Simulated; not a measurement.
# C5H3NS: results and run times by method

C5H3NS (SMILES C#Cc1cncs1) has 10 atoms, and is taken here as neutral and with spin multiplicity 3, which need not be its ground state. A run at the PBE0/def2-SVPD level (171 basis functions) took 10 s, on 2 threads of an Arm Neoverse V1. Every run below took under a minute.

Neighbour distances: C–S 1.74 to 1.75 Å, C–N 1.30 to 1.36 Å, C–C 1.21 to 1.41 Å, C–H 1.07 to 1.09 Å. Single point, run with an electronic-structure code. Settings: def2-SVPD (171 functions); unrestricted. PBE0 took 10 s on 2 threads of an Arm Neoverse V1. Result: energy −644.36442 hartree.

Another geometry was used too. Neighbour distances: C–S 1.74 Å, C–N 1.28 to 1.35 Å, C–C 1.20 to 1.40 Å, C–H 1.05 to 1.07 Å. Single point, computed with an electronic-structure code. Settings: def2-SVP (117 functions); unrestricted; no search from other starts. r²SCAN-D4 took 6.9 s on 2 threads of an Arm Neoverse V1. Result: energy −644.61034 hartree.

The PBE0/def2-SVPD run was launched with `dft run input.yaml --threads 2 --pin off --max-ram 4350MiB --events-out events.jsonl --progress --plain --runs-dir runs`.

Times are wall-clock times, each measured once on a host shared with other jobs, which makes it rough. The times of the program are those of a development build of December 2026. Unless noted, its times include a search for a lower state from other starts. The results hold for the settings shown, and need not be converged.
